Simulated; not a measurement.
# The cost of calculations on C2H3BrF

C2H3BrF (SMILES [Br-].[CH]CF) has 7 atoms, and is taken here with a charge of −1 and with spin multiplicity 1. A run at the r²SCAN-D4/def2-SVPD level (128 basis functions) finished in 2.9 s, on 2 threads of an Arm Neoverse V1.

Neighbour distances: C–F 1.44 Å, C–C 1.38 Å, C–H 1.09 to 1.18 Å. No bond of normal length joins C2H3F and Br, which come within 2.10 Å. Single points, run with an electronic-structure code. Each one ran with 2 threads of an Arm Neoverse V1.
- r²SCAN-D4 (def2-SVPD, 128 functions; no search from other starts): 2.9 s; energy −2751.43936 hartree
- HF (STO-3G, 36 functions): 0.18 s; energy −2718.96764 hartree

No ratio is drawn from the two times, since the runs differ in settings.

The r²SCAN-D4/def2-SVPD run was launched with `dft run input.yaml --threads 2 --pin off --max-ram 4350MiB --events-out events.jsonl --progress --plain --runs-dir runs`.

Times are wall-clock times, each measured once on a host shared with other jobs, which makes it rough. The program was a development build of December 2026, and later builds may differ in speed. Unless noted, its times include a search for a lower state from other starts. The results hold for the settings shown, and need not be converged.
